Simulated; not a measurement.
# C2H6CuP: results and run times by method

C2H6CuP has 10 atoms, and is taken here with a charge of +1 and with spin multiplicity 2. A run at the CCSD(T)/def2-TZVP level (180 basis functions) needed 11 min, on 4 threads of an Arm Neoverse V1, building on an earlier run.

Neighbour distances include: Cu–P 2.18 Å, Cu–C 1.89 Å, C–C 1.35 Å, P–H 1.42 Å. Single points, computed with an electronic-structure code. Settings: def2-TZVP (180 functions); unrestricted; no search from other starts; started from an earlier run. Each one ran with 4 threads of an Arm Neoverse V1.

| Method | Energy (hartree) | Correlation energy (hartree) | Wall time | Notes |
| --- | --- | --- | --- | --- |
| PBE-D4 | −2060.91185 | – | 5.5 s |  |
| r²SCAN-D4 | −2061.33172 | – | 19 s |  |
| PBE0-D4 | −2060.94098 | – | 14 s |  |
| CCSD(T) | −2059.55455 | −0.92031 | 11 min | 16 frozen orbitals |

No ratio to PBE-D4 is drawn for r²SCAN-D4, PBE0-D4 or CCSD(T), because of different settings or a start from an earlier run. ⟨S²⟩ of the unrestricted determinant reaches 1.01, against 0.75 for a pure spin state. The T1 diagnostic reaches 0.051, so coupled cluster is less dependable here than usual.

The CCSD(T) run was launched with `dft run in.yaml --threads 4 --pin off --events-out ev --progress --plain --max-ram 3916MiB`.

Each time is the wall time of a single run on a shared host, where other jobs can slow it. The program was a development build of December 2026, and later builds may differ in speed. The results hold for the settings shown, and need not be converged.
